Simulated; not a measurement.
# CH6AlFOSi at 2 levels of theory: results, times and hardware

CH6AlFOSi (SMILES [CH3][Al]([F])[O][SiH3]) has 11 atoms, and is taken here as neutral and with spin multiplicity 3, which need not be its ground state. A run at the PBE0/def2-TZVPD level (257 basis functions) finished in 63 s, on 2 threads of an Arm Neoverse V1. Every run below took under five minutes.

Neighbour distances include: Al–F 1.67 Å, Si–O 1.65 Å, Al–O 1.69 Å, Al–C 1.93 Å. Single point, computed with an electronic-structure code. Settings: def2-TZVPD (257 functions); unrestricted. PBE0 took 63 s on 2 threads of an Arm Neoverse V1. Result: energy −748.30156 hartree.

Another geometry was used too. Neighbour distances include: Al–F 1.65 Å, Si–O 1.63 Å, Al–O 1.67 Å, Al–C 1.98 Å. Single point, computed with an electronic-structure code. Settings: def2-SVP (108 functions); unrestricted; no search from other starts. r²SCAN-D4 took 5.1 s on 2 threads of an Arm Neoverse V1. Result: energy −748.15397 hartree.

The PBE0/def2-TZVPD run was launched with `dft run input.yaml --threads 2 --pin off --max-ram 4350MiB --events-out events.jsonl --progress --plain --runs-dir runs`.

Times are wall-clock times, each measured once on a host shared with other jobs, which makes it rough. The program was a development build of December 2026, and later builds may differ in speed. Unless noted, its times include a search for a lower state from other starts. The results hold for the settings shown, and need not be converged.
